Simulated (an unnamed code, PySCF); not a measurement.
# Timings for C4H7BO: PBE and more

C4H7BO (SMILES C#CB(C)OC) has 13 atoms, and is taken here as neutral and with spin multiplicity 1.

Neighbour distances include: C–O 1.40 Å, B–O 1.35 Å, C–C 1.22 Å, B–C 1.55 to 1.57 Å. NMR calculations, computed with PySCF 2.14.0 (with in-house routines). Settings: pcSseg-1 (137 functions); density fitting. Each run used 1 thread of an Arm Neoverse V1.

| Method | Mean C shielding (ppm) | Mean H shielding (ppm) | HOMO–LUMO gap (eV) | Wall time |
| --- | --- | --- | --- | --- |
| B97-D | 117.3 | 28.99 | 5.11 | 17 s |
| PBE | 115.2 | 28.76 | 5.03 | 18 s |
| B3LYP | 114.7 | 28.99 | 6.78 | 11 s |
| LC-ωPBE | 121.2 | 28.94 | 12.36 | 20 s |
| PBE0 | 119.1 | 28.86 | 7.23 | 11 s |

With matching settings and hardware, PBE0 took about 0.60 times as long as PBE. A ratio under one can come from fewer iterations or a quieter host.

Another geometry was used too. Neighbour distances include: C–O 1.40 Å, B–O 1.34 Å, C–C 1.20 Å, B–C 1.53 to 1.60 Å. Single point, computed with the unnamed code. Settings: cc-pVQZ (540 functions), MP2 (6 frozen orbitals). Result: energy −256.24925 hartree, correlation energy −1.04603 hartree.

The MP2/cc-pVQZ run was launched with `dft run input.yaml --threads 4 --pin off --max-ram 10800MiB --backend cpu --events-out ev --progress --plain --runs-dir out`.

Times are wall-clock times, each measured once on a shared host, where other jobs can slow it. The results hold for the settings shown, and need not be converged.
